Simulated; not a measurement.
# How long does CCSD(T) take for C3H11AsSi?

C3H11AsSi has 16 atoms, and is taken here as neutral and with spin multiplicity 1. A run at the CCSD(T)/def2-SVP level (147 basis functions) took 1.8 s, on one NVIDIA H100 GPU and 2 threads of an AMD EPYC 7R13 (Zen 3), building on an earlier run. Every run below took under a minute.

Neighbour distances: Si–As 2.40 Å, Si–C 1.89 Å, As–H 1.54 Å, C–H 1.11 Å. Single points, computed with an electronic-structure code. Settings: no search from other starts; started from an earlier run.

| Method | Basis | Energy (hartree) | Correlation energy (hartree) | HOMO–LUMO gap (eV) | Wall time | Hardware | Notes |
| --- | --- | --- | --- | --- | --- | --- | --- |
| PBE-D4 | def2-TZVP (244 functions) | −2645.74883 | – | 5.54 | 3.5 s | 2 threads, AMD EPYC 7R13 (Zen 3) |  |
| r²SCAN-D4 | def2-TZVP (244 functions) | −2646.29432 | – | 6.11 | 6.5 s | 2 threads, AMD EPYC 7R13 (Zen 3) |  |
| CAM-B3LYP-D4 | def2-TZVP (244 functions) | −2646.46442 | – | 9.41 | 7.5 s | 2 threads, AMD EPYC 7R13 (Zen 3) |  |
| HSE06-D4 | def2-TZVP (244 functions) | −2645.85501 | – | 6.61 | 7.5 s | 2 threads, AMD EPYC 7R13 (Zen 3) |  |
| PBE0-D4 | def2-TZVP (244 functions) | −2645.86885 | – | 7.36 | 6.5 s | 2 threads, AMD EPYC 7R13 (Zen 3) |  |
| MP2 | def2-TZVP (244 functions) | −2644.13961 | −0.90911 | – | 7.0 s | 2 threads, AMD EPYC 7R13 (Zen 3) | 17 frozen orbitals |
| RPA@PBE | def2-TZVP (244 functions) | −2644.69911 | −1.53333 | – | 10 s | 2 threads, AMD EPYC 7R13 (Zen 3) | 17 frozen orbitals |
| CCSD(T) | def2-SVP (147 functions) | −2643.59684 | −0.87564 | – | 1.8 s | 1 × NVIDIA H100 + 2 threads, AMD EPYC 7R13 (Zen 3) | 17 frozen orbitals |

No ratio to PBE-D4/def2-TZVP is drawn for the higher levels, because of different hardware or settings or a start from an earlier run.

The CCSD(T)/def2-SVP run was launched with `dft run in.yaml --threads 2 --pin off --events-out ev --progress --plain --max-ram 31744MiB --backend cuda --devices 0, --max-vram 18GiB`.

Times are wall-clock times, each measured once on a shared host, where other jobs can slow it. Other jobs may have used the GPU too. The program was a development build of December 2026, and later builds may differ in speed. Results belong to these settings; their convergence is not shown here.
